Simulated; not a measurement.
# How long does HSE06 take for SnC126?

The system is a supercell of composition SnC126 with a charge of +1 per cell. A run at the HSE06 level (127 atoms, 1×1×1 shifted k mesh) took 91 s, on one NVIDIA H100 GPU and 5 threads of an AMD EPYC 7R13 (Zen 3), building on an earlier run. Every run below took under five minutes.

Cell: 127 atoms, edges of 10.102 Å, angles of 60°, 5.74 Å³ per atom. Single points with forces, computed with an electronic-structure code. Settings: spin-polarised; total moment held. Hardware for each run: one NVIDIA H100 GPU and 5 threads of an AMD EPYC 7R13 (Zen 3).

| Method | Basis | k mesh | Gap (eV) | Largest force (eV/Å) | Net moment (μB) | Wall time | Notes |
| --- | --- | --- | --- | --- | --- | --- | --- |
| PBE | PAW (an earlier set), 420 eV | 2×2×2 shifted | 0.03 | 0.403 | 1.00 | 36 s | started from an earlier run; also populations, field gradients and analysis of states |
| r²SCAN | PAW (an earlier set), 500 eV | 2×2×2 shifted | 0.05 | 0.552 | 1.00 | 25 s |  |
| HSE06 | PAW (an earlier set), 420 eV | 1×1×1 shifted | – | 0.083 | – | 91 s | started from an earlier run; also populations, field gradients and analysis of states |

No ratio to PBE is drawn for r²SCAN or HSE06, since the runs differ in settings. At one k point in this cell, the results of HSE06 may be off.

Each time is the wall time of a single run on a host shared with other jobs, which makes it rough. Other jobs may have used the GPU too. The program was a development build of December 2026, and later builds may differ in speed. With spin, its times can include a search for a lower state. Gaps lie between the cell's highest filled and lowest empty level on the k mesh. The 1×1×1 mesh is coarse, and a denser one would cost more. Results belong to these settings; their convergence is not shown here.
